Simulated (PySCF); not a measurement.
# What ωB97X-D and PBE0 cost for C8H16OS

C8H16OS (SMILES CSC1CCC(CO)CC1) has 26 atoms, and is taken here as neutral and with spin multiplicity 1. An NMR calculation at the PBE0/pcSseg-1 level (257 basis functions) finished in 2.0 min in PySCF, on 1 thread of an Arm Neoverse N1.

Neighbour distances include: C–S 1.80 to 1.83 Å, C–O 1.40 Å, C–C 1.52 to 1.53 Å, O–H 0.96 Å. NMR calculations, computed with PySCF 2.14.0 (with in-house routines). Settings: pcSseg-1 (257 functions); density fitting. Each one ran with 1 thread of an Arm Neoverse N1.

| Method | Mean C shielding (ppm) | Mean H shielding (ppm) | HOMO–LUMO gap (eV) | Wall time | Notes |
| --- | --- | --- | --- | --- | --- |
| PBE0 | 147.8 | 29.48 | 7.46 | 2.0 min | continuum solvent, chloroform |
| ωB97X-D | 148.2 | 29.74 | 11.01 | 2.6 min |  |

No cost ratio is given, since the runs differ in settings.

Times are wall-clock times, each measured once on a shared host, where other jobs can slow it. Results belong to these settings; their convergence is not shown here.
